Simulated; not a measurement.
# What r²SCAN and CCSD(T) cost for C6H8OS

C6H8OS (SMILES CSC=C(O)C1=CC1) has 16 atoms, and is taken here as neutral and with spin multiplicity 1. A run at the CCSD(T)/def2-SVP level (156 basis functions) took 2.1 min, on 2 threads of an Intel Xeon at 2.5 GHz (Skylake/Cascade Lake). Every run below took under five minutes.

Neighbour distances include: C–S 1.75 to 1.82 Å, C–O 1.37 Å, C–C 1.32 to 1.52 Å, O–H 0.98 Å. Single points, computed with an electronic-structure code. Hardware for each run: 2 threads of an Intel Xeon at 2.5 GHz (Skylake/Cascade Lake).
- MP2 (def2-TZVPP, 371 functions; 12 frozen orbitals): 54 s; energy −705.64746 hartree, correlation energy −1.39179 hartree
- CCSD(T) (def2-SVP, 156 functions; 12 frozen orbitals): 2.1 min; energy −705.00266 hartree, correlation energy −1.23395 hartree

No cost ratio is given, since the runs differ in settings.

Another geometry was used too. Neighbour distances include: C–S 1.74 to 1.82 Å, C–O 1.38 Å, C–C 1.31 to 1.50 Å, O–H 0.96 Å. Single point, computed with an electronic-structure code. Settings: def2-SVP (156 functions); no search from other starts. r²SCAN-D4 took 6.3 s on 2 threads of an Intel Xeon at 2.5 GHz (Skylake/Cascade Lake). Result: energy −706.19689 hartree, HOMO–LUMO gap 2.82 eV.

The CCSD(T)/def2-SVP run was launched with `dft run input.yaml --threads 2 --pin off --max-ram 5220MiB --events-out events.jsonl --progress --plain --runs-dir runs`.

Each time is the wall time of a single run on a host shared with other jobs, which makes it rough. The program was a development build of December 2026, and later builds may differ in speed. Unless noted, its times include a search for a lower state from other starts. The results hold for the settings shown, and need not be converged.
